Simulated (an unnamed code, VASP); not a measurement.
How long does r²SCAN take for Zr2P?

The system is a slab of composition Zr2P. A relaxation of the atoms and part of the cell at the r²SCAN level (3 atoms, 12×12×1 k mesh) finished in 3.2 min in the unnamed code, on 1 thread of an Arm Neoverse V1.

Starting cell: 3 atoms, edges of 3.835, 3.835 and 22.000 Å, angles of 90°, 90° and 120°. Relaxation of the atoms and part of the cell, computed with the unnamed code. Settings: plane waves to 500 eV with PAW; a 12×12×1 k mesh; no spin polarisation. r²SCAN took 3.2 min on 1 thread of an Arm Neoverse V1. Result: no gap.

Another structure of this composition: 3 atoms, edges of 3.394, 3.394 and 31.019 Å, angles of 90°, 90° and 120°. Single point with forces and stress, computed with VASP 6.6.1. Settings: plane waves to 400 eV with PAW (P, Zr_sv); a 9×9×1 k mesh; no spin polarisation; PBE. Result: no gap.

The r²SCAN run was launched with:
    dft run input.yaml --threads 1 --pin off --max-ram 3584MiB --backend cpu --events-out ev --progress --plain --runs-dir out

Each time is the wall time of a single run on a shared host, where other jobs can slow it. The times of the unnamed code are those of a development build of December 2026. Results belong to these settings; their convergence is not shown here.
